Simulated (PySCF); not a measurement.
# What BLYP and HSE06 cost for C5H8FOP

C5H8FOP (SMILES COC1=C(F)CPC1) has 16 atoms, and is taken here as neutral and with spin multiplicity 1. An NMR calculation at the HSE06/pcSseg-1 level (183 basis functions) finished in 47 s in PySCF, on 1 thread of an AMD EPYC 7R13 (Zen 3). Every run below took under a minute.

Neighbour distances include: C–P 1.86 to 1.87 Å, C–F 1.36 Å, C–O 1.35 to 1.41 Å, C–C 1.33 to 1.51 Å. NMR calculations, run with PySCF 2.14.0 (with in-house routines). Settings: pcSseg-1 (183 functions); density fitting. Each one ran with 1 thread of an AMD EPYC 7R13 (Zen 3).

| Method | Mean C shielding (ppm) | Mean H shielding (ppm) | HOMO–LUMO gap (eV) | Wall time | Notes |
| --- | --- | --- | --- | --- | --- |
| BLYP | 94.8 | 28.48 | 4.68 | 32 s |  |
| HSE06 | 105.0 | 28.45 | 6.07 | 47 s | also field gradients |
| PBE0 | 106.0 | 28.45 | 6.84 | 35 s | also field gradients and fields on a grid |

No ratio to BLYP is drawn for HSE06 or PBE0, since the runs differ in settings.

Each time is the wall time of a single run on a shared host, where other jobs can slow it. Results belong to these settings; their convergence is not shown here.
